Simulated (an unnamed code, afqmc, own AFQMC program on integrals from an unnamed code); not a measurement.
# BNH: results and run times by method

BNH has 3 atoms, and is taken here with a charge of +1 and with spin multiplicity 1. A run at the CCSDT(Q)/cc-pVTZ level (74 basis functions) needed 2.4 s in the unnamed code, on one NVIDIA H100 GPU and 2 threads of an AMD EPYC 7R13 (Zen 3).

Neighbour distances: B–N 1.23 Å, N–H 0.99 Å. Single points, run with the unnamed code.

| Method | Basis | Energy (hartree) | Correlation energy (hartree) | Wall time | Hardware | Notes |
| --- | --- | --- | --- | --- | --- | --- |
| PBE | cc-pVTZ (74 functions) | −79.61173 | – | 5.5 s | 1 thread, AMD EPYC 7R13 (Zen 3) | unrestricted |
| r²SCAN | cc-pVTZ (74 functions) | −79.67363 | – | 14 s | 1 thread, AMD EPYC 7R13 (Zen 3) | unrestricted |
| HF | cc-pVTZ (74 functions) | −79.31399 | – | 1.0 s | 1 thread, AMD EPYC 7R13 (Zen 3) | unrestricted |
| B3LYP | cc-pVTZ (74 functions) | −79.72106 | – | 5.5 s | 1 thread, AMD EPYC 7R13 (Zen 3) | unrestricted |
| HSE06 | cc-pVTZ (74 functions) | −79.61154 | – | 5.5 s | 1 thread, AMD EPYC 7R13 (Zen 3) | unrestricted |
| PBE0 | cc-pVTZ (74 functions) | −79.61601 | – | 3.6 s | 1 thread, AMD EPYC 7R13 (Zen 3) | unrestricted |
| B2PLYP | cc-pVTZ (74 functions) | −79.65110 | – | 3.5 s | 1 thread, AMD EPYC 7R13 (Zen 3) | 2 frozen orbitals; unrestricted |
| RPA@PBE | cc-pVTZ (74 functions) | −79.67751 | −0.43834 | 7.0 s | 1 thread, AMD EPYC 7R13 (Zen 3) | 2 frozen orbitals; unrestricted |
| CCSD(T) | 6-31G (20 functions) | −79.37436 | −0.18543 | 0.30 s | 1 thread, Arm Neoverse V1 | 2 frozen orbitals; unrestricted; no search from other starts |
| CCSDT(Q) | cc-pVTZ (74 functions) | −79.53902 | −0.29767 | 2.4 s | 1 × NVIDIA H100 + 2 threads, AMD EPYC 7R13 (Zen 3) | 2 frozen orbitals |
| CCSDTQ | 6-31G (20 functions) | −79.37572 | −0.18679 | 4.3 s | 1 thread, Arm Neoverse V1 | 2 frozen orbitals |
| full CI | 6-31G (20 functions) | −79.37583 | – | 15 s | 1 thread, Arm Neoverse V1 | 2 frozen orbitals |

At the same numerical settings on the same kind of machine, full CI/6-31G took about 3.4 times as long as CCSDTQ/6-31G. ⟨S²⟩ of the unrestricted determinant reaches 1.04, against 0.00 for a pure spin state.

The geometry is the same as above. Single point, computed with afqmc (an in-house AFQMC program). Settings: cc-pVQZ (140 functions); 8 correlated electrons; integrals made beforehand. AFQMC/CISD (phaseless, with the CISD trial state; statistical error 0.34 millihartree) result: energy −79.56008 hartree.

The CCSDT(Q)/cc-pVTZ run was launched with `dft run in.yaml --threads 2 --pin off --events-out ev --progress --plain --max-ram 16896MiB --backend cuda --devices 0, --max-vram 18GiB`.

Times are wall-clock times, each measured once on a shared host, where other jobs can slow it. Other jobs may have used the GPU too. The times of the unnamed code are those of a development build of December 2026. Unless noted, its times include a search for a lower state from other starts. Results belong to these settings; their convergence is not shown here.
